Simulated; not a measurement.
# How long does r²SCAN0 take for SiNH4O2F?

SiNH4O2F (SMILES N[Si](O)(O)F) has 9 atoms, and is taken here as neutral and with spin multiplicity 3, which need not be its ground state. A run at the r²SCAN0-D3(BJ)-ATM/def2-TZVPP level (222 basis functions) needed 5.5 s, on 4 threads of an Intel Xeon 6975P-C (Granite Rapids). Every run below took under ten seconds.

Neighbour distances include: Si–F 1.59 Å, Si–O 1.63 Å, Si–N 1.69 Å, O–H 0.96 Å. Single points with forces, computed with an electronic-structure code. Settings: unrestricted. Each run used 4 threads of an Intel Xeon 6975P-C (Granite Rapids).

| Method | Basis | Energy (hartree) | Dipole (D) | Wall time |
| --- | --- | --- | --- | --- |
| PBEsol | def2-TZVPP (222 functions) | −595.07598 | 1.21 | 6.5 s |
| PBE0-D3(BJ)-ATM | STO-3G (33 functions) | −588.61366 | 1.43 | 1.0 s |
| r²SCAN0-D3(BJ)-ATM | def2-TZVPP (222 functions) | −596.86320 | 2.16 | 5.5 s |

No ratio to PBEsol/def2-TZVPP is drawn for PBE0-D3(BJ)-ATM/STO-3G or r²SCAN0-D3(BJ)-ATM/def2-TZVPP, since the runs differ in settings.

The r²SCAN0-D3(BJ)-ATM/def2-TZVPP run was launched with `dft run in.yaml --threads 4 --pin off --events-out ev --progress --plain --max-ram 10444MiB`.

Each time is the wall time of a single run on a host shared with other jobs, which makes it rough. The times of the program are those of a development build of December 2026. Unless noted, its times include a search for a lower state from other starts. The results hold for the settings shown, and need not be converged.
